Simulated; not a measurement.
# How long does HSE06 take for GaAlP2?

The system is a crystal of composition GaAlP2. A run at the HSE06 level (8 atoms, 4×4×2 k mesh) finished in 1.8 min, on 4 threads of an Intel Xeon Platinum 8488C (Sapphire Rapids). Every run below took under five minutes.

Cell: 8 atoms, space group Cm, edges of 6.694, 6.694 and 6.692 Å, angles of 99.6°, 99.6° and 33.6°, 20.41 Å³ per atom. Single points with forces, stress and bands on a path, run with an electronic-structure code. Settings: no spin polarisation. Each one ran with 4 threads of an Intel Xeon Platinum 8488C (Sapphire Rapids).

| Method | Basis | k mesh | Gap (eV) | Pressure (GPa) | Largest force (eV/Å) | Wall time | Notes |
| --- | --- | --- | --- | --- | --- | --- | --- |
| PBE | PAW, 420 eV | 8×8×4 | 1.62 | 1.9 | 0.071 | 12 s |  |
| r²SCAN | PAW, 500 eV | 8×8×4 | 1.92 | 0.0 | 0.003 | 20 s | also fields on a grid |
| HSE06 | PAW, 420 eV | 4×4×2 | 2.28 | 0.3 | 0.064 | 1.8 min |  |
| PBE0 | PAW, 420 eV | 4×4×2 | 2.95 | 0.1 | 0.055 | 1.7 min |  |

No ratio to PBE is drawn for r²SCAN, HSE06 or PBE0, since the runs differ in settings.

Starting cell: 8 atoms, space group Cm, edges of 6.746, 6.746 and 6.742 Å, angles of 99.6°, 99.6° and 33.6°, 20.88 Å³ per atom. Relaxation of cell and atoms, run with an electronic-structure code. Settings: plane waves to 500 eV with PAW; a 6×6×4 k mesh; no spin polarisation. r²SCAN took 37 s on 4 threads of an Intel Xeon Platinum 8488C (Sapphire Rapids). Result: relaxed volume 20.41 Å³/atom, gap 1.91 eV.

The HSE06 run was launched with `dft run input.yaml --threads 4 --pin off --max-ram 6451MiB --backend cpu --events-out ev --progress --plain --runs-dir out`.

Each time is the wall time of a single run on a shared host, where other jobs can slow it. The times of the program are those of a development build of December 2026. Gaps are read on the k mesh, which can miss the band edges. The results hold for the settings shown, and need not be converged.
